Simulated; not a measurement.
# How long does r²SCAN take for NbV3O10?

The system is a crystal of composition NbV3O10. A run at the r²SCAN level (14 atoms, 4×4×5 k mesh) took 89 s, on 1 thread of an Arm Neoverse V1.

Cell: 14 atoms, space group P-4m2, edges of 6.716, 6.716 and 4.511 Å, angles of 90°, 14.54 Å³ per atom. Single points with forces, stress, populations and field gradients, computed with an electronic-structure code. Settings: a 4×4×5 k mesh; no spin polarisation. Hardware for each run: 1 thread of an Arm Neoverse V1.
- PBE (plane waves to 420 eV with PAW): 43 s; gap 1.21 eV, pressure −4.7 GPa, largest force 1.354 eV/Å
- r²SCAN (plane waves to 500 eV with PAW; also fields on a grid): 89 s; gap 1.48 eV, pressure −9.0 GPa, largest force 1.938 eV/Å

No ratio is drawn from the two times, since the runs differ in settings. The forces show that the atoms are well away from equilibrium.

The r²SCAN run was launched with `dft run input.yaml --threads 1 --pin off --max-ram 2560MiB --backend cpu --events-out ev --progress --plain --runs-dir out`.

Each time is the wall time of a single run on a shared host, where other jobs can slow it. The times of the program are those of a development build of December 2026. Gaps are read on the k mesh, which can miss the band edges. Results belong to these settings; their convergence is not shown here.
